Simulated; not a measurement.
The cost of calculations on CH3BMg

CH3BMg (SMILES C=[B][MgH]) has 6 atoms, and is taken here as neutral and with spin multiplicity 1. A run at the CCSD(T)/def2-TZVPP level (136 basis functions) took 11 s, on 2 threads of an Arm Neoverse V1. Every run below took under a minute.

Neighbour distances: Mg–B 2.10 Å, B–C 1.39 Å, Mg–H 1.69 Å, C–H 1.09 Å. Single points, computed with an electronic-structure code. Hardware for each run: 2 threads of an Arm Neoverse V1.

Method     Basis                    Energy (hartree)  Wall time  Notes
r²SCAN-D4  def2-SVP (61 functions)  −264.54350        0.87 s     no search from other starts
HF         STO-3G (22 functions)    −260.50572        0.08 s

No cost ratio is given, since the runs differ in settings.

Another geometry was used too. Neighbour distances: Mg–B 2.22 Å, B–C 1.39 Å, Mg–H 1.69 Å, C–H 1.09 Å. Single point, computed with an electronic-structure code. Settings: def2-TZVPP (136 functions). CCSD(T) (3 frozen orbitals) took 11 s on 2 threads of an Arm Neoverse V1. Result: energy −264.34617 hartree, correlation energy −0.50532 hartree.

The CCSD(T)/def2-TZVPP run was launched with:
    dft run input.yaml --threads 2 --pin off --max-ram 4350MiB --events-out events.jsonl --progress --plain --runs-dir runs

Each time is the wall time of a single run on a shared host, where other jobs can slow it. The program was a development build of December 2026, and later builds may differ in speed. Unless noted, its times include a search for a lower state from other starts. Results belong to these settings; their convergence is not shown here.
